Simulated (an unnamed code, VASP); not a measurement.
# How long does r²SCAN take for TlO3I?

The system is a crystal of composition TlO3I. A relaxation of cell and atoms at the r²SCAN+rVV10 level (10 atoms, 4×4×4 k mesh) finished in 63 s in the unnamed code, on 4 threads of an Arm Neoverse V1.

Starting cell: 10 atoms, space group R3m, edges of 6.382 Å, angles of 58.3°, 17.65 Å³ per atom. Relaxation of cell and atoms, run with the unnamed code. Settings: plane waves to 500 eV with PAW; a 4×4×4 k mesh; no spin polarisation. r²SCAN+rVV10 took 63 s on 4 threads of an Arm Neoverse V1. Result: relaxed volume 17.78 Å³/atom, gap 2.97 eV.

The cell is the same as at the start above. Single point with forces and stress, run with VASP 6.6.1. Settings: plane waves to 600 eV with PAW (I, O, Tl_d); a 4×4×4 k mesh; no spin polarisation; PBEsol with 1 MPI rank on an Intel Xeon. Result: gap 2.31 eV, pressure −0.2 GPa, largest force 0.064 eV/Å.

The r²SCAN+rVV10 run was launched with `dft run input.yaml --threads 4 --pin off --max-ram 4608MiB --backend cpu --events-out ev --progress --plain --runs-dir out`.

Times are wall-clock times, each measured once on a host shared with other jobs, which makes it rough. The unnamed code was a development build of December 2026, and later builds may differ in speed. Gaps are read on the k mesh, which can miss the band edges. Results belong to these settings; their convergence is not shown here.
